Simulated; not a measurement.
The cost of calculations on C2H4INSi

C2H4INSi (SMILES I[SiH2]C1=NC1) has 9 atoms, and is taken here as neutral and with spin multiplicity 1. A run at the CCSD(T)/def2-TZVPP level (241 basis functions) took 3.7 min, on 4 threads of an Arm Neoverse V1.

Neighbour distances include: Si–I 2.43 Å, Si–C 1.85 Å, C–N 1.26 to 1.51 Å, C–C 1.46 Å. Single points, run with an electronic-structure code. Settings: core potential. Hardware for each run: 4 threads of an Arm Neoverse V1.

Method     Basis                       Energy (hartree)  Correlation energy (hartree)  HOMO–LUMO gap (eV)  Dipole (D)  Wall time  Notes
PBE-D4     def2-TZVPP (241 functions)  −720.27705        –                             3.81                1.59        3.0 s      also forces
r²SCAN-D4  def2-TZVPP (241 functions)  −720.61016        –                             4.23                1.63        6.0 s      also forces
PBE0-D4    def2-TZVPP (241 functions)  −720.33638        –                             6.06                –           3.7 s
ωB97M-V    def2-TZVPP (241 functions)  −720.50616        –                             10.30               1.67        14 s       also forces
ωB97X-V    def2-TZVPP (241 functions)  −720.49881        –                             10.57               –           9.0 s
B2PLYP     def2-TZVPP (241 functions)  −720.19592        –                             –                   –           7.5 s      12 frozen orbitals
MP2        def2-QZVPP (443 functions)  −719.49308        −1.34373                      –                   –           24 s       12 frozen orbitals
CCSD(T)    def2-TZVPP (241 functions)  −719.30126        −1.16786                      –                   –           3.7 min    12 frozen orbitals

On like hardware and at like settings, r²SCAN-D4/def2-TZVPP took about 2.0 times as long as PBE-D4/def2-TZVPP, and ωB97M-V/def2-TZVPP about 4.7 times. No ratio to PBE-D4/def2-TZVPP is drawn for the other higher levels, since the runs differ in settings.

The CCSD(T)/def2-TZVPP run was launched with:
    dft run in.yaml --threads 4 --pin off --events-out ev --progress --plain --max-ram 10444MiB

Times are wall-clock times, each measured once on a shared host, where other jobs can slow it. The times of the program are those of a development build of December 2026. Unless noted, its times include a search for a lower state from other starts. Results belong to these settings; their convergence is not shown here.
